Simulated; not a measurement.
# How long does CCSD(T) take for C2H2BrClO?

C2H2BrClO (SMILES ClC1(Br)CO1) has 7 atoms, and is taken here as neutral and with spin multiplicity 1. A run at the CCSD(T)/def2-TZVPP level (211 basis functions) finished in 2.4 min, on 4 threads of an Arm Neoverse V1. Every run below took under five minutes.

Neighbour distances include: C–Br 1.92 Å, C–Cl 1.75 Å, C–O 1.36 to 1.44 Å, C–C 1.45 Å. Single points, run with an electronic-structure code. Each one ran with 4 threads of an Arm Neoverse V1.

| Method | Basis | Energy (hartree) | Correlation energy (hartree) | HOMO–LUMO gap (eV) | Dipole (D) | Wall time | Notes |
| --- | --- | --- | --- | --- | --- | --- | --- |
| LDA | def2-TZVPP (211 functions) | −3180.74433 | – | 5.13 | – | 1.3 s |  |
| BLYP-D4 | def2-TZVPP (211 functions) | −3187.01404 | – | 5.11 | – | 2.1 s |  |
| B97M-V | def2-TZVPP (211 functions) | −3186.41700 | – | 5.88 | – | 10 s |  |
| r²SCAN-D4 | def2-TZVPP (211 functions) | −3186.89563 | – | 5.66 | 2.06 | 5.5 s | also forces |
| HSE06-D4 | def2-TZVPP (211 functions) | −3186.39599 | – | 6.79 | – | 3.8 s |  |
| LC-ωPBE | def2-TZVPP (211 functions) | −3186.44165 | – | 12.78 | – | 2.7 s |  |
| PBE0-D4 | def2-TZVPP (211 functions) | −3186.40697 | – | 7.58 | – | 3.5 s |  |
| B2PLYP | def2-TZVPP (211 functions) | −3186.38787 | – | – | – | 5.5 s | 17 frozen orbitals |
| MP2 | def2-QZVPP (390 functions) | −3185.15911 | −1.40352 | – | – | 20 s | 17 frozen orbitals |
| RPA@PBE | def2-TZVPP (211 functions) | −3185.20393 | −1.57951 | – | – | 4.8 s | 17 frozen orbitals |
| CCSD(T) | def2-TZVPP (211 functions) | −3184.78259 | −1.09587 | – | – | 2.4 min | 17 frozen orbitals |

On like hardware and at like settings, B2PLYP/def2-TZVPP took about 4.2 times as long as LDA/def2-TZVPP, RPA@PBE/def2-TZVPP about 3.7 times and CCSD(T)/def2-TZVPP about 110 times. No ratio to LDA/def2-TZVPP is drawn for r²SCAN-D4/def2-TZVPP or MP2/def2-QZVPP, since the runs differ in settings.

The CCSD(T)/def2-TZVPP run was launched with `dft run in.yaml --threads 4 --pin off --events-out ev --progress --plain --max-ram 10444MiB`.

Each time is the wall time of a single run on a host shared with other jobs, which makes it rough. The program was a development build of December 2026, and later builds may differ in speed. Unless noted, its times include a search for a lower state from other starts. The results hold for the settings shown, and need not be converged.
